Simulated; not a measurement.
# Timings for C5H10N2O: HF and r²SCAN

C5H10N2O (SMILES COC1C=NN(C)C1) has 18 atoms, and is taken here as neutral and with spin multiplicity 1. A run at the r²SCAN-D4/def2-SVP level (162 basis functions) took 2.1 s, on 4 threads of an Arm Neoverse V2. Every run below took under ten seconds.

Neighbour distances include: C–O 1.40 to 1.42 Å, N–N 1.34 Å, C–N 1.27 to 1.46 Å, C–C 1.52 to 1.54 Å. Single points, computed with an electronic-structure code. Each one ran with 4 threads of an Arm Neoverse V2.

| Method | Basis | Energy (hartree) | Wall time | Notes |
| --- | --- | --- | --- | --- |
| r²SCAN-D4 | def2-SVP (162 functions) | −380.71125 | 2.1 s | no search from other starts |
| HF | STO-3G (50 functions) | −374.13895 | 0.20 s |  |

No ratio is drawn from the two times, since the runs differ in settings.

The r²SCAN-D4/def2-SVP run was launched with `dft run input.yaml --threads 4 --pin off --max-ram 7830MiB --events-out events.jsonl --progress --plain --runs-dir runs`.

Times are wall-clock times, each measured once on a shared host, where other jobs can slow it. The program was a development build of December 2026, and later builds may differ in speed. Unless noted, its times include a search for a lower state from other starts. Results belong to these settings; their convergence is not shown here.
